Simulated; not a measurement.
Timings for C2H4InK: HF and r²SCAN

C2H4InK has 8 atoms, and is taken here as neutral and with spin multiplicity 1. A run at the r²SCAN-D4/def2-SVP level (98 basis functions) finished in 4.2 s, on 2 threads of an Intel Xeon at 2.5 GHz (Skylake/Cascade Lake).

Neighbour distances include: K–In 3.54 Å, In–C 2.40 Å, K–C 2.96 to 3.18 Å, C–C 1.33 Å. Single points, run with an electronic-structure code. Each run used 2 threads of an Intel Xeon at 2.5 GHz (Skylake/Cascade Lake).

Method     Basis                    Energy (hartree)  Wall time  Notes
r²SCAN-D4  def2-SVP (98 functions)  −868.44120        4.2 s      no search from other starts; core potential
HF         STO-3G (54 functions)    −6352.92619       1.3 s

No cost ratio is given, since the runs differ in settings.

The r²SCAN-D4/def2-SVP run was launched with:
    dft run input.yaml --threads 2 --pin off --max-ram 4350MiB --events-out events.jsonl --progress --plain --runs-dir runs

Times are wall-clock times, each measured once on a host shared with other jobs, which makes it rough. The times of the program are those of a development build of December 2026. Unless noted, its times include a search for a lower state from other starts. The results hold for the settings shown, and need not be converged.
